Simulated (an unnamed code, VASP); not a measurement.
Si63S at 3 levels of theory: results, times and hardware

The system is a supercell of composition Si63S with a charge of +1 per cell. A run at the HSE06 level (64 atoms, 1×1×1 k mesh) finished in 20 min in VASP, on one NVIDIA H100 GPU and 4 MPI ranks on an AMD EPYC 7R13 (Zen 3).

Cell: 64 atoms, edges of 10.862 Å, angles of 90°, 20.02 Å³ per atom. Single points with forces, stress and populations, computed with VASP 6.6.1. Settings: plane waves to 400 eV with PAW (S, Si); a 1×1×1 k mesh; spin-polarised; total moment held.

Method  Largest force (eV/Å)  Net moment (μB)  Wall time  Hardware                                              Notes
PBE     0.006                 1.00             7.0 min    1 MPI rank, Intel Xeon Platinum 8375C (Ice Lake)
HSE06   0.073                 1.00             20 min     1 × NVIDIA H100 + 4 MPI ranks, AMD EPYC 7R13 (Zen 3)  PRECFOCK = Fast; also field gradients

No cost ratio is given, since the runs differ in hardware and settings. The time of HSE06 includes a first step with PBE, which took 3.9 min.

Another structure of this composition: 64 atoms, edges of 10.866 Å, angles of 90°, 20.04 Å³ per atom. Single point with forces, populations and analysis of states, computed with the unnamed code. Settings: plane waves to 500 eV with PAW; a 1×1×1 shifted k mesh; spin-polarised; symmetry off; r²SCAN. Result: gap 0.30 eV, largest force 0.086 eV/Å, net moment 1.00 μB.

Each step of the HSE06 run was launched with:
    mpirun -np 4 vasp_std > vasp.out

Times are wall-clock times, each measured once on a shared host, where other jobs can slow it. Other jobs may have used the GPU too. Gaps lie between the cell's highest filled and lowest empty level on the k mesh. Results belong to these settings; their convergence is not shown here.
